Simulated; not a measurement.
# Timings for C2H7SZn: r²SCAN, CCSD(T) and more

C2H7SZn (SMILES C[SH+][Zn][CH3]) has 11 atoms, and is taken here with a charge of +1 and with spin multiplicity 1. A run at the CCSD(T)/def2-SVP level (112 basis functions) finished in 15 s, on 2 threads of an Intel Xeon at 2.7 GHz. Every run below took under a minute.

Neighbour distances include: Zn–S 2.37 Å, Zn–C 1.92 Å, C–S 1.82 Å, S–H 1.36 Å. Single points, computed with an electronic-structure code. Each run used 2 threads of an Intel Xeon at 2.7 GHz.

| Method | Basis | Energy (hartree) | Correlation energy (hartree) | HOMO–LUMO gap (eV) | Wall time | Notes |
| --- | --- | --- | --- | --- | --- | --- |
| PBE0 | def2-TZVPD (234 functions) | −2257.32570 | – | 6.87 | 9.0 s | also forces |
| MP2 | def2-TZVPP (266 functions) | −2256.33250 | −1.36637 | – | 7.8 s | 12 frozen orbitals |
| CCSD(T) | def2-SVP (112 functions) | −2255.33801 | −0.84399 | – | 15 s | 12 frozen orbitals |

No ratio to PBE0/def2-TZVPD is drawn for MP2/def2-TZVPP or CCSD(T)/def2-SVP, since the runs differ in settings.

Another geometry was used too. Neighbour distances include: Zn–S 2.60 Å, Zn–C 2.00 Å, C–S 1.83 Å, S–H 1.34 Å. Single point, run with an electronic-structure code. Settings: def2-SVP (112 functions); no search from other starts. r²SCAN-D4 took 2.7 s on 2 threads of an Intel Xeon at 2.7 GHz. Result: energy −2257.22421 hartree.

The CCSD(T)/def2-SVP run was launched with `dft run input.yaml --threads 2 --pin off --max-ram 4350MiB --events-out events.jsonl --progress --plain --runs-dir runs`.

Times are wall-clock times, each measured once on a host shared with other jobs, which makes it rough. The program was a development build of December 2026, and later builds may differ in speed. Unless noted, its times include a search for a lower state from other starts. The results hold for the settings shown, and need not be converged.
